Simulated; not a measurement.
# Timings for SiNO: PBE, CCSD(T) and more

SiNO has 3 atoms, and is taken here as neutral and with spin multiplicity 2. A run at the CCSD(T)/def2-QZVPP level (184 basis functions) finished in 40 s, on 4 threads of an Arm Neoverse V2.

Neighbour distances: Si–O 1.51 Å, Si–N 1.64 Å. Single points, run with an electronic-structure code.

| Method | Basis | Energy (hartree) | Correlation energy (hartree) | Dipole (D) | Wall time | Hardware | Notes |
| --- | --- | --- | --- | --- | --- | --- | --- |
| BLYP | cc-pVDZ (46 functions) | −419.34283 | – | – | 0.54 s | 1 thread, AMD EPYC 9R45 (Zen 5) | unrestricted |
| PBE | cc-pVDZ (46 functions) | −419.06847 | – | – | 0.57 s | 1 thread, AMD EPYC 9R45 (Zen 5) | unrestricted |
| B97M-V | cc-pVDZ (46 functions) | −419.24287 | – | – | 2.6 s | 1 thread, AMD EPYC 9R45 (Zen 5) | unrestricted |
| r²SCAN | cc-pVDZ (46 functions) | −419.25941 | – | 0.15 | 1.3 s | 1 thread, AMD EPYC 9R45 (Zen 5) | unrestricted; also forces |
| HF | cc-pVDZ (46 functions) | −418.12564 | – | – | 0.39 s | 1 thread, AMD EPYC 9R45 (Zen 5) | unrestricted |
| B3LYP | cc-pVDZ (46 functions) | −419.36129 | – | – | 0.57 s | 1 thread, AMD EPYC 9R45 (Zen 5) | unrestricted |
| PBE0 | cc-pVDZ (46 functions) | −419.07732 | – | 0.22 | 0.69 s | 1 thread, AMD EPYC 9R45 (Zen 5) | unrestricted; also forces |
| ωB97M-V | cc-pVDZ (46 functions) | −419.29449 | – | 0.23 | 2.4 s | 1 thread, AMD EPYC 9R45 (Zen 5) | unrestricted; also forces |
| B2PLYP | cc-pVDZ (46 functions) | −419.11577 | – | – | 0.84 s | 1 thread, AMD EPYC 9R45 (Zen 5) | 7 frozen orbitals; unrestricted |
| MP2 | def2-SVP (46 functions) | −418.34189 | −0.42518 | – | 0.54 s | 1 thread, AMD EPYC 9R45 (Zen 5) | no frozen orbitals; restricted open-shell |
| RPA@PBE | cc-pVDZ (46 functions) | −418.72965 | −0.65311 | – | 0.96 s | 1 thread, AMD EPYC 9R45 (Zen 5) | 7 frozen orbitals; unrestricted |
| CCSD(T) | cc-pVDZ (46 functions) | −418.56547 | −0.43982 | – | 8.0 s | 1 thread, AMD EPYC 9R45 (Zen 5) | 7 frozen orbitals; unrestricted; also forces |
| CCSD(T) | def2-TZVPP (104 functions) | −418.74399 | −0.54082 | – | 30 s | 1 × NVIDIA H100 + 2 threads, AMD EPYC 7R13 (Zen 3) | 7 frozen orbitals; unrestricted |
| CCSD(T) | def2-QZVPP (184 functions) | −418.79554 | −0.57734 | – | 40 s | 4 threads, Arm Neoverse V2 | 7 frozen orbitals; unrestricted |
| CCSDT(Q) | cc-pVDZ (46 functions) | −418.57040 | −0.44476 | – | 25 s | 1 thread, AMD EPYC 9R45 (Zen 5) | 7 frozen orbitals; unrestricted |

No ratio to PBE/cc-pVDZ is drawn for the higher levels, because of different hardware or settings or searches for a lower state. CCSDT(Q)/cc-pVDZ lies 4.93 millihartree below CCSD(T)/cc-pVDZ.

The CCSD(T)/def2-QZVPP run was launched with `dft run in.yaml --threads 4 --pin off --events-out ev --progress --plain --max-ram 9574MiB`.

Times are wall-clock times, each measured once on a host shared with other jobs, which makes it rough. Other jobs may have used the GPU too. The times of the program are those of a development build of December 2026. Unless noted, its times include a search for a lower state from other starts. Results belong to these settings; their convergence is not shown here.
